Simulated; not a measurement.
# Si2NHOF2 at 2 levels of theory: results, times and hardware

Si2NHOF2 has 7 atoms, and is taken here with a charge of +1 and with spin multiplicity 2. A run at the r²SCAN-D4/def2-SVP level (97 basis functions) needed 3.6 s, on 2 threads of an Intel Xeon Platinum 8259CL (Cascade Lake).

Neighbour distances: Si–F 1.56 Å, Si–O 1.51 Å, Si–N 1.59 Å, N–H 1.07 Å. No bond of normal length joins SiOF2 and SiNH, which come within 1.53 Å. Single points, computed with an electronic-structure code. Settings: unrestricted. Each run used 2 threads of an Intel Xeon Platinum 8259CL (Cascade Lake).
- r²SCAN-D4 (def2-SVP, 97 functions; no search from other starts): 3.6 s; energy −908.34201 hartree
- HF (STO-3G, 39 functions): 1.8 s; energy −895.19154 hartree

No cost ratio is given, since the runs differ in settings. ⟨S²⟩ of the unrestricted determinant reaches 0.92, against 0.75 for a pure spin state.

The r²SCAN-D4/def2-SVP run was launched with `dft run input.yaml --threads 2 --pin off --max-ram 4350MiB --events-out events.jsonl --progress --plain --runs-dir runs`.

Each time is the wall time of a single run on a shared host, where other jobs can slow it. The times of the program are those of a development build of December 2026. Unless noted, its times include a search for a lower state from other starts. Results belong to these settings; their convergence is not shown here.
